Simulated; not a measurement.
# What PBE and r²SCAN cost for EuPb3

The system is a crystal of composition EuPb3. A relaxation of cell and atoms at the r²SCAN level (4 atoms, 10×10×10 k mesh) finished in 4.6 min, on 1 thread of an Arm Neoverse V2. Every run below took under five minutes.

Starting cell: 4 atoms, space group Pm-3m, edges of 4.937 Å, angles of 90°, 30.09 Å³ per atom. Relaxations of cell and atoms, run with an electronic-structure code. Further output: populations. Settings: a 10×10×10 k mesh; spin-polarised.

| Method | Basis | Relaxed volume (Å³/atom) | Gap (eV) | Net moment (μB) | Wall time | Hardware | Notes |
| --- | --- | --- | --- | --- | --- | --- | --- |
| PBE | PAW, 420 eV | 30.69 | none | 6.95 | 3.5 min | 1 thread, Arm Neoverse V1 | also fields on a grid |
| r²SCAN | PAW, 500 eV | 29.98 | none | 6.98 | 4.6 min | 1 thread, Arm Neoverse V2 |  |

No ratio is drawn from the two times, since the runs differ in hardware and settings.

The r²SCAN run was launched with `dft run input.yaml --threads 1 --pin off --max-ram 2560MiB --backend cpu --events-out ev --progress --plain --runs-dir out`.

Each time is the wall time of a single run on a shared host, where other jobs can slow it. The times of the program are those of a development build of December 2026. With spin, its times can include a search for a lower state. Some runs may not have reached the lowest state. Results belong to these settings; their convergence is not shown here.
